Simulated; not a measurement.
# The cost of calculations on Ga4Al4

Ga4Al4 has 8 atoms, and is taken here with a charge of +1 and with spin multiplicity 2. A run at the PBE-QIDH/def2-SVP level (200 basis functions) needed 42 s, on 4 threads of an Arm Neoverse V2, building on an earlier run. Every run below took under a minute.

Neighbour distances: Ga–Ga 2.51 to 2.95 Å, Ga–Al 2.50 to 2.91 Å, Al–Al 2.53 to 2.78 Å. Single points, run with an electronic-structure code. Settings: def2-SVP (200 functions); unrestricted; no search from other starts. Hardware for each run: 4 threads of an Arm Neoverse V2.

| Method | Energy (hartree) | Wall time | Notes |
| --- | --- | --- | --- |
| PBE-D4 | −8666.05866 | 9.5 s | started from an earlier run |
| PBE0-D4 | −8666.26651 | 24 s |  |
| PBE-QIDH | −8664.48261 | 42 s | 56 frozen orbitals; started from an earlier run |

No ratio to PBE-D4 is drawn for PBE0-D4 or PBE-QIDH, because of different settings or a start from an earlier run. ⟨S²⟩ of the unrestricted determinant reaches 1.22, against 0.75 for a pure spin state.

The PBE-QIDH run was launched with `dft run in.yaml --threads 4 --pin off --events-out ev --progress --plain --max-ram 4787MiB`.

Times are wall-clock times, each measured once on a shared host, where other jobs can slow it. The program was a development build of December 2026, and later builds may differ in speed. Results belong to these settings; their convergence is not shown here.
